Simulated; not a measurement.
# What HF and r²SCAN cost for C3H5BrN2Si

C3H5BrN2Si (SMILES [SiH3]c1n[nH]cc1Br) has 12 atoms, and is taken here as neutral and with spin multiplicity 1. A run at the r²SCAN-D4/def2-SVP level (145 basis functions) took 11 s, on 2 threads of an AMD EPYC (Zen 3). Every run below took under a minute.

Neighbour distances include: C–Br 1.88 Å, Si–C 1.88 Å, N–N 1.33 Å, C–N 1.32 to 1.35 Å. Single points, computed with an electronic-structure code. Hardware for each run: 2 threads of an AMD EPYC (Zen 3).

| Method | Basis | Energy (hartree) | HOMO–LUMO gap (eV) | Wall time | Notes |
| --- | --- | --- | --- | --- | --- |
| r²SCAN-D4 | def2-SVP (145 functions) | −3089.72117 | 5.34 | 11 s | no search from other starts |
| HF | STO-3G (57 functions) | −3052.85491 | – | 2.0 s |  |

No cost ratio is given, since the runs differ in settings.

The r²SCAN-D4/def2-SVP run was launched with `dft run input.yaml --threads 2 --pin off --max-ram 5220MiB --events-out events.jsonl --progress --plain --runs-dir runs`.

Times are wall-clock times, each measured once on a shared host, where other jobs can slow it. The program was a development build of December 2026, and later builds may differ in speed. Unless noted, its times include a search for a lower state from other starts. The results hold for the settings shown, and need not be converged.
